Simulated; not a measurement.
The cost of calculations on CH8O2Si3

CH8O2Si3 (SMILES O=C[SiH2]O[SiH2][SiH3]) has 14 atoms, and is taken here as neutral and with spin multiplicity 1. A run at the CCSD(T)/def2-SVP level (136 basis functions) finished in 15 s, on 4 threads of an Arm Neoverse V1. Every run below took under a minute.

Neighbour distances include: Si–Si 2.36 Å, Si–O 1.66 to 1.69 Å, Si–C 1.94 Å, C–O 1.22 Å. Single points, computed with an electronic-structure code. Hardware for each run: 4 threads of an Arm Neoverse V1.

Method   Basis                       Energy (hartree)  Correlation energy (hartree)  Wall time  Notes
MP2      def2-TZVPP (331 functions)  −1060.21470       −0.99090                      7.8 s      18 frozen orbitals
CCSD(T)  def2-SVP (136 functions)    −1059.55885       −0.88316                      15 s       18 frozen orbitals

No ratio is drawn from the two times, since the runs differ in settings.

Another geometry was used too. Neighbour distances include: Si–Si 2.30 Å, Si–O 1.60 to 1.66 Å, Si–C 1.92 Å, C–O 1.21 Å. Single point, run with an electronic-structure code. Settings: def2-SVP (136 functions); no search from other starts. r²SCAN-D4 took 1.9 s on 4 threads of an Arm Neoverse V1. Result: energy −1061.27546 hartree.

The CCSD(T)/def2-SVP run was launched with:
    dft run input.yaml --threads 4 --pin off --max-ram 7830MiB --events-out events.jsonl --progress --plain --runs-dir runs

Each time is the wall time of a single run on a shared host, where other jobs can slow it. The times of the program are those of a development build of December 2026. Unless noted, its times include a search for a lower state from other starts. The results hold for the settings shown, and need not be converged.
